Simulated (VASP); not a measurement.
# What PBE and r²SCAN cost for BeAlH5

The system is a crystal of composition BeAlH5. A run at the r²SCAN level (14 atoms, 7×7×5 k mesh) needed 9.3 min in VASP, with 1 MPI rank on an Intel Xeon Platinum 8488C (Sapphire Rapids). Every run below took under ten minutes.

Cell: 14 atoms, space group C2/c, edges of 4.663, 4.663 and 6.307 Å, angles of 106.7°, 106.7° and 99.5°, 8.65 Å³ per atom. Single points with forces, stress and field gradients, computed with VASP 6.6.1. Settings: plane waves to 520 eV with PAW (Al, Be, H); a 7×7×5 k mesh; no spin polarisation. Each one ran with 1 MPI rank on an Intel Xeon Platinum 8488C (Sapphire Rapids).

| Method | Gap (eV) | Pressure (GPa) | Largest force (eV/Å) | Wall time |
| --- | --- | --- | --- | --- |
| PBE | 3.63 | 0.1 | 0.019 | 4.0 min |
| r²SCAN | 4.19 | −1.5 | 0.109 | 9.3 min |

No cost ratio is given, since the runs differ in settings. From PBE to r²SCAN the gap goes from 3.63 to 4.19 eV. The time of r²SCAN includes a first step with PBE, which took 1.9 min.

Each step of the r²SCAN run was launched with `mpirun -np 1 vasp_std > vasp.out`.

Times are wall-clock times, each measured once on a shared host, where other jobs can slow it. Gaps are read on the k mesh, which can miss the band edges. The results hold for the settings shown, and need not be converged.
